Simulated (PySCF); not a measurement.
What B97-2 and PBE0 cost for C7H11NSe

C7H11NSe (SMILES N#CCCC1CCC[Se]1) has 20 atoms, and is taken here as neutral and with spin multiplicity 1. A run at the PBE0/def2-SVP level (199 basis functions) finished in 17 s in PySCF, on 1 thread of an Intel Xeon at 2.8 GHz. Every run below took under a minute.

Neighbour distances: C–Se 1.97 to 2.01 Å, C–N 1.14 Å, C–C 1.44 to 1.54 Å, C–H 1.09 to 1.10 Å. NMR calculation, computed with PySCF 2.14.0 (with in-house routines). Settings: 6-31G* (166 functions); density fitting. B97-2 took 28 s on 1 thread of an Intel Xeon at 2.8 GHz. Result: mean C shielding 149.1 ppm, mean H shielding 29.99 ppm, HOMO–LUMO gap 5.84 eV.

The geometry is the same as above. Single point, computed with PySCF 2.14.0 (with in-house routines). Settings: def2-SVP (199 functions); density fitting. PBE0 took 17 s on 1 thread of an Intel Xeon at 2.8 GHz. Result: energy −2728.45473 hartree, HOMO–LUMO gap 6.13 eV, dipole 2.13 D.

Times are wall-clock times, each measured once on a host shared with other jobs, which makes it rough. Results belong to these settings; their convergence is not shown here.
